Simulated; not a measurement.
C2H7ClOSi2 at 3 levels of theory: results, times and hardware

C2H7ClOSi2 (SMILES Cl[SiH]1CC[SiH2]O1) has 13 atoms, and is taken here as neutral and with spin multiplicity 1. A run at the CCSD(T)/def2-SVP level (131 basis functions) finished in 12 s, on 4 threads of an Arm Neoverse V1. Every run below took under a minute.

Neighbour distances include: Si–Cl 2.08 Å, Si–O 1.67 to 1.69 Å, Si–C 1.89 to 1.91 Å, C–C 1.56 Å. Single points, computed with an electronic-structure code. Each run used 4 threads of an Arm Neoverse V1.

Method   Basis                       Energy (hartree)  Correlation energy (hartree)  Wall time  Notes
MP2      def2-TZVPP (317 functions)  −1193.30466       −1.00220                      6.9 s      18 frozen orbitals
CCSD(T)  def2-SVP (131 functions)    −1192.61718       −0.86965                      12 s       18 frozen orbitals

No ratio is drawn from the two times, since the runs differ in settings.

Another geometry was used too. Neighbour distances include: Si–Cl 2.00 Å, Si–O 1.63 to 1.65 Å, Si–C 1.91 Å, C–C 1.54 Å. Single point, run with an electronic-structure code. Settings: def2-SVP (131 functions); no search from other starts. r²SCAN-D4 took 1.9 s on 4 threads of an Arm Neoverse V1. Result: energy −1194.36422 hartree.

The CCSD(T)/def2-SVP run was launched with:
    dft run input.yaml --threads 4 --pin off --max-ram 7830MiB --events-out events.jsonl --progress --plain --runs-dir runs

Times are wall-clock times, each measured once on a host shared with other jobs, which makes it rough. The times of the program are those of a development build of December 2026. Unless noted, its times include a search for a lower state from other starts. The results hold for the settings shown, and need not be converged.
